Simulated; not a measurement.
# CH5FGeSi: results and run times by method

CH5FGeSi (SMILES F[CH]1[SiH2][GeH2]1) has 9 atoms, and is taken here as neutral and with spin multiplicity 1. A run at the CCSD(T)/def2-TZVPP level (222 basis functions) took 2.0 min, on 4 threads of an Arm Neoverse V1.

Neighbour distances include: Ge–Si 2.32 Å, Ge–C 2.01 Å, Si–C 1.89 Å, C–F 1.37 Å. Single points, computed with an electronic-structure code. Each one ran with 4 threads of an Arm Neoverse V1.

| Method | Basis | Energy (hartree) | Correlation energy (hartree) | HOMO–LUMO gap (eV) | Dipole (D) | Wall time | Notes |
| --- | --- | --- | --- | --- | --- | --- | --- |
| PBE-D4 | def2-TZVPP (222 functions) | −2506.84573 | – | 4.45 | 1.40 | 2.3 s | also forces |
| r²SCAN-D4 | def2-TZVPP (222 functions) | −2507.35383 | – | 4.92 | 1.48 | 4.5 s | also forces |
| PBE0-D4 | def2-TZVPP (222 functions) | −2506.93078 | – | 6.33 | – | 2.9 s |  |
| ωB97M-V | def2-TZVPP (222 functions) | −2507.26081 | – | 10.06 | 1.68 | 11 s | also forces |
| ωB97X-V | def2-TZVPP (222 functions) | −2507.17029 | – | 10.48 | – | 7.5 s |  |
| B2PLYP | def2-TZVPP (222 functions) | −2506.86751 | – | – | – | 4.9 s | 16 frozen orbitals |
| MP2 | def2-QZVPP (423 functions) | −2505.66759 | −1.10381 | – | – | 19 s | 16 frozen orbitals |
| CCSD(T) | def2-TZVPP (222 functions) | −2505.36691 | −0.86005 | – | – | 2.0 min | 16 frozen orbitals |

At the same numerical settings on the same kind of machine, r²SCAN-D4/def2-TZVPP took about 2.0 times as long as PBE-D4/def2-TZVPP, and ωB97M-V/def2-TZVPP about 4.7 times. No ratio to PBE-D4/def2-TZVPP is drawn for the other higher levels, since the runs differ in settings.

The CCSD(T)/def2-TZVPP run was launched with `dft run in.yaml --threads 4 --pin off --events-out ev --progress --plain --max-ram 10444MiB`.

Each time is the wall time of a single run on a shared host, where other jobs can slow it. The times of the program are those of a development build of December 2026. Unless noted, its times include a search for a lower state from other starts. Results belong to these settings; their convergence is not shown here.
